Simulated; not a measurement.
# CH3OSb: results and run times by method

CH3OSb (SMILES [CH3][Sb]=[O]) has 6 atoms, and is taken here as neutral and with spin multiplicity 1. A run at the CCSD(T)/def2-TZVPP level (154 basis functions) finished in 39 s, on 2 threads of an Intel Xeon at 2.7 GHz.

Neighbour distances: Sb–O 1.76 Å, C–Sb 2.20 Å, C–H 1.08 Å. Single points, computed with an electronic-structure code. Hardware for each run: 2 threads of an Intel Xeon at 2.7 GHz.

| Method | Basis | Energy (hartree) | Wall time | Notes |
| --- | --- | --- | --- | --- |
| r²SCAN-D4 | def2-SVP (69 functions) | −355.26501 | 1.3 s | no search from other starts; core potential |
| HF | STO-3G (40 functions) | −6364.26620 | 0.37 s |  |

No cost ratio is given, since the runs differ in settings.

Another geometry was used too. Neighbour distances: Sb–O 1.82 Å, C–Sb 2.18 Å, C–H 1.09 Å. Single point, computed with an electronic-structure code. Settings: def2-TZVPP (154 functions); core potential. CCSD(T) (6 frozen orbitals) took 39 s on 2 threads of an Intel Xeon at 2.7 GHz. Result: energy −354.53163 hartree, correlation energy −0.80536 hartree.

The CCSD(T)/def2-TZVPP run was launched with `dft run input.yaml --threads 2 --pin off --max-ram 4350MiB --events-out events.jsonl --progress --plain --runs-dir runs`.

Times are wall-clock times, each measured once on a host shared with other jobs, which makes it rough. The times of the program are those of a development build of December 2026. Unless noted, its times include a search for a lower state from other starts. Results belong to these settings; their convergence is not shown here.
